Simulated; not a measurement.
# What PBE and CCSDT(Q) cost for CBSi

CBSi has 3 atoms, and is taken here with a charge of +1 and with spin multiplicity 3, which need not be its ground state. A run at the CCSDT(Q)/cc-pVTZ level (94 basis functions) needed 58 s, on one NVIDIA H100 GPU and 2 threads of an AMD EPYC 7R13 (Zen 3).

Neighbour distances: Si–C 1.68 Å, B–C 1.37 Å. Single points, computed with an electronic-structure code.

| Method | Basis | Energy (hartree) | Correlation energy (hartree) | Wall time | Hardware | Notes |
| --- | --- | --- | --- | --- | --- | --- |
| PBE | cc-pVTZ (94 functions) | −351.69561 | – | 6.5 s | 1 × NVIDIA H100 + 2 threads, AMD EPYC 7R13 (Zen 3) | unrestricted |
| r²SCAN | cc-pVTZ (94 functions) | −351.86991 | – | 8.0 s | 1 × NVIDIA H100 + 2 threads, AMD EPYC 7R13 (Zen 3) | unrestricted |
| HF | cc-pVTZ (94 functions) | −351.05526 | – | 6.0 s | 1 thread, AMD EPYC 7R13 (Zen 3) | unrestricted |
| B3LYP | cc-pVTZ (94 functions) | −351.96122 | – | 6.0 s | 1 × NVIDIA H100 + 2 threads, AMD EPYC 7R13 (Zen 3) | unrestricted |
| PBE0 | cc-pVTZ (94 functions) | −351.72845 | – | 8.0 s | 1 × NVIDIA H100 + 2 threads, AMD EPYC 7R13 (Zen 3) | unrestricted |
| ωB97M-V | cc-pVTZ (94 functions) | −351.90240 | – | 6.5 s | 1 × NVIDIA H100 + 2 threads, AMD EPYC 7R13 (Zen 3) | unrestricted |
| B2PLYP | cc-pVTZ (94 functions) | −351.76278 | – | 15 s | 1 × NVIDIA H100 + 2 threads, AMD EPYC 7R13 (Zen 3) | 7 frozen orbitals; unrestricted |
| MP2 | cc-pVDZ (46 functions) | −351.17338 | −0.20135 | 1.0 s | 1 thread, Arm Neoverse V1 | 7 frozen orbitals; unrestricted; no search from other starts |
| RPA@PBE | cc-pVTZ (94 functions) | −351.48800 | −0.45938 | 15 s | 1 × NVIDIA H100 + 2 threads, AMD EPYC 7R13 (Zen 3) | 7 frozen orbitals; unrestricted |
| MRCISD+Q(10,10) | cc-pVDZ (46 functions) | −351.26309 | – | 84 s | 1 thread, Arm Neoverse V1 | frozen core; restricted open-shell |
| CCSD(T) | cc-pVTZ (94 functions) | −351.33324 | −0.27796 | 8.5 s | 1 × NVIDIA H100 + 2 threads, AMD EPYC 7R13 (Zen 3) | 7 frozen orbitals; unrestricted |
| CCSD(T) | def2-QZVPP (184 functions) | −351.35673 | −0.29228 | 26 s | 1 × NVIDIA H100 + 2 threads, AMD EPYC 7R13 (Zen 3) | 7 frozen orbitals; unrestricted |
| CCSDT | cc-pVDZ (46 functions) | −351.82851 | −0.23881 | 20 s | 1 thread, Arm Neoverse V1 | 7 frozen orbitals; restricted open-shell; scalar-relativistic |
| CCSDT(Q) | cc-pVTZ (94 functions) | −351.33600 | −0.28072 | 58 s | 1 × NVIDIA H100 + 2 threads, AMD EPYC 7R13 (Zen 3) | 7 frozen orbitals; unrestricted |

No ratio to PBE/cc-pVTZ is drawn for the higher levels, because of different hardware or settings or searches for a lower state. ⟨S²⟩ of the unrestricted determinant reaches 2.57, against 2.00 for a pure spin state. CCSDT(Q)/cc-pVTZ lies 2.76 millihartree below CCSD(T)/cc-pVTZ.

The CCSDT(Q)/cc-pVTZ run was launched with `dft run in.yaml --threads 2 --pin off --events-out ev --progress --plain --max-ram 24576MiB --backend cuda --devices 0, --max-vram 18GiB`.

Times are wall-clock times, each measured once on a host shared with other jobs, which makes it rough. Other jobs may have used the GPU too. The program was a development build of December 2026, and later builds may differ in speed. Unless noted, its times include a search for a lower state from other starts. Results belong to these settings; their convergence is not shown here.
